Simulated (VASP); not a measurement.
# What PBE and r²SCAN cost for Cs2LiTaF6

The system is a crystal of composition Cs2LiTaF6. A run at the r²SCAN level (10 atoms, 5×5×5 k mesh) took 17 min in VASP, with 1 MPI rank on an AMD EPYC (Zen 5).

Starting cell: 10 atoms, space group Fm-3m, edges of 6.234 Å, angles of 60°, 17.13 Å³ per atom. Relaxations of cell and atoms, run with VASP 6.6.1. Settings: plane waves to 750 eV with PAW (Cs_sv, F, Li_sv, Ta_pv); no spin polarisation.
- PBE (4×4×4 mesh): 4.6 min with 1 MPI rank on an AMD EPYC (Zen 5); relaxed volume 17.01 Å³/atom, no gap
- PBEsol (5×5×5 mesh): 9.9 min with 1 MPI rank on an Intel Xeon; relaxed volume 15.88 Å³/atom, no gap

No cost ratio is given, since the runs differ in hardware and settings.

Another cell: 10 atoms, space group Fm-3m, edges of 6.127 Å, angles of 60°, 16.26 Å³ per atom. Single point with forces, stress and fields on a grid, run with VASP 6.6.1. Settings: plane waves to 830 eV with PAW (Cs_sv, F, Li_sv, Ta_pv); a 5×5×5 k mesh; no spin polarisation. r²SCAN took 17 min with 1 MPI rank on an AMD EPYC (Zen 5). Result: no gap, pressure 0.2 GPa, largest force 0.094 eV/Å.

The time of r²SCAN includes a first step with PBE, which took 4.0 min.

Each step of the r²SCAN run was launched with `mpirun -np 1 vasp_std > vasp.out`.

Times are wall-clock times, each measured once on a shared host, where other jobs can slow it. The results hold for the settings shown, and need not be converged.
